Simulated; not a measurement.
# Timings for CH3BClIn: MP2 and CCSD(T)

CH3BClIn has 7 atoms, and is taken here as neutral and with spin multiplicity 1. A run at the CCSD(T)/def2-SVP level (87 basis functions) finished in 8.7 s, on 1 thread of an Arm Neoverse V1. Every run below took under ten seconds.

Neighbour distances include: In–Cl 2.87 Å, In–C 2.66 Å, In–B 2.73 Å, C–Cl 1.82 Å. Single points, run with an electronic-structure code. Settings: core potential. Each run used 1 thread of an Arm Neoverse V1.
- MP2 (def2-TZVPP, 196 functions; 11 frozen orbitals): 8.4 s; energy −713.78115 hartree, correlation energy −0.74608 hartree
- CCSD(T) (def2-SVP, 87 functions; 11 frozen orbitals): 8.7 s; energy −713.29823 hartree, correlation energy −0.49787 hartree

No cost ratio is given, since the runs differ in settings.

The CCSD(T)/def2-SVP run was launched with `dft run input.yaml --threads 1 --pin off --max-ram 2610MiB --events-out events.jsonl --progress --plain --runs-dir runs`.

Times are wall-clock times, each measured once on a shared host, where other jobs can slow it. The times of the program are those of a development build of December 2026. Unless noted, its times include a search for a lower state from other starts. The results hold for the settings shown, and need not be converged.
